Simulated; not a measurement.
# Timings for CaGeNH2F: r²SCAN, CCSD(T) and more

CaGeNH2F (SMILES [F][Ca-]1[NH+]=[GeH]1) has 6 atoms, and is taken here as neutral and with spin multiplicity 1. A run at the CCSD(T)/def2-TZVP level (158 basis functions) took 78 s, on 2 threads of an Arm Neoverse V1. Every run below took under five minutes.

Neighbour distances include: Ca–Ge 2.96 Å, Ge–N 1.82 Å, Ca–F 1.96 Å, Ca–N 2.23 Å. Single points, run with an electronic-structure code. Each one ran with 2 threads of an Arm Neoverse V1.

| Method | Basis | Energy (hartree) | Correlation energy (hartree) | HOMO–LUMO gap (eV) | Dipole (D) | Wall time | Notes |
| --- | --- | --- | --- | --- | --- | --- | --- |
| PBE0 | def2-TZVPD (185 functions) | −2909.96037 | – | 4.85 | 2.04 | 7.5 s | also forces |
| CCSD(T) | def2-TZVP (158 functions) | −2908.30132 | −0.96896 | – | – | 78 s | 16 frozen orbitals |

No ratio is drawn from the two times, since the runs differ in settings.

Another geometry was used too. Neighbour distances include: Ca–Ge 2.87 Å, Ge–N 1.76 Å, Ca–F 1.88 Å, Ca–N 2.11 Å. Single point, computed with an electronic-structure code. Settings: def2-SVP (94 functions); no search from other starts. r²SCAN-D4 took 2.1 s on 2 threads of an Arm Neoverse V1. Result: energy −2909.89605 hartree.

The CCSD(T)/def2-TZVP run was launched with `dft run input.yaml --threads 2 --pin off --max-ram 4350MiB --events-out events.jsonl --progress --plain --runs-dir runs`.

Each time is the wall time of a single run on a shared host, where other jobs can slow it. The program was a development build of December 2026, and later builds may differ in speed. Unless noted, its times include a search for a lower state from other starts. The results hold for the settings shown, and need not be converged.
